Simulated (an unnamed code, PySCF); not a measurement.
# How long does B3LYP take for C5H4BrNO?

C5H4BrNO (SMILES [O-][n+]1cccc(Br)c1) has 12 atoms, and is taken here as neutral and with spin multiplicity 1. A run at the B3LYP/def2-SVP level (150 basis functions) finished in 4.9 s in PySCF, on 1 thread of an AMD EPYC 9R45 (Zen 5).

Neighbour distances include: C–Br 1.90 Å, N–O 1.25 Å, C–N 1.36 Å, C–C 1.37 to 1.39 Å. Single points, computed with the unnamed code. Each one ran with 4 threads of an AMD EPYC 9R45 (Zen 5).
- r²SCAN-D4 (def2-SVP, 150 functions; no search from other starts): energy −2896.27156 hartree
- HF (STO-3G, 57 functions): energy −2861.46457 hartree

Neighbour distances include: C–Br 1.90 Å, N–O 1.25 Å, C–N 1.36 Å, C–C 1.37 to 1.39 Å. Single point, run with PySCF 2.14.0 (with in-house routines). Settings: def2-SVP (150 functions); density fitting; continuum solvent, water. B3LYP took 4.9 s on 1 thread of an AMD EPYC 9R45 (Zen 5). Result: energy −2896.48470 hartree, HOMO–LUMO gap 4.93 eV, dipole 4.57 D.

The r²SCAN-D4/def2-SVP run was launched with `dft run input.yaml --threads 4 --pin off --max-ram 7830MiB --events-out events.jsonl --progress --plain --runs-dir runs`.

Each time is the wall time of a single run on a shared host, where other jobs can slow it. The results hold for the settings shown, and need not be converged.
